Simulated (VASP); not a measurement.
# The cost of calculations on Ta3NbV4O20

The system is a periodic cell of composition Ta3NbV4O20. A run at the r²SCAN level (28 atoms, 3×4×2 k mesh) took 8.7 min in VASP, on one NVIDIA H100 GPU and 4 MPI ranks on an AMD EPYC 7R13 (Zen 3).

Cell: 28 atoms, space group Pm, edges of 7.071, 5.628 and 12.061 Å, angles of 90°, 90.1° and 90°, 17.14 Å³ per atom. Single points with forces, stress and field gradients, computed with VASP 6.6.1. Settings: a 3×4×2 k mesh; no spin polarisation. Hardware for each run: one NVIDIA H100 GPU and 4 MPI ranks on an AMD EPYC 7R13 (Zen 3).

| Method | Basis | Gap (eV) | Pressure (GPa) | Largest force (eV/Å) | Wall time |
| --- | --- | --- | --- | --- | --- |
| PBE | PAW (Nb_sv, O, Ta_pv, V_sv), 520 eV | 2.01 | −2.8 | 0.658 | 5.3 min |
| r²SCAN | PAW (Nb_sv, O, Ta_pv, V_sv), 580 eV | 2.34 | −6.3 | 0.823 | 8.7 min |

No ratio is drawn from the two times, since the runs differ in settings. The forces show that the atoms are well away from equilibrium. The time of r²SCAN includes a first step with PBE, which took 4.5 min. A busy host probably lengthened the runs of PBE and r²SCAN.

Each step of the r²SCAN run was launched with `mpirun -np 4 vasp_std > vasp.out`.

Each time is the wall time of a single run on a host shared with other jobs, which makes it rough. Other jobs may have used the GPU too. Gaps are read on the k mesh, which can miss the band edges. Results belong to these settings; their convergence is not shown here.
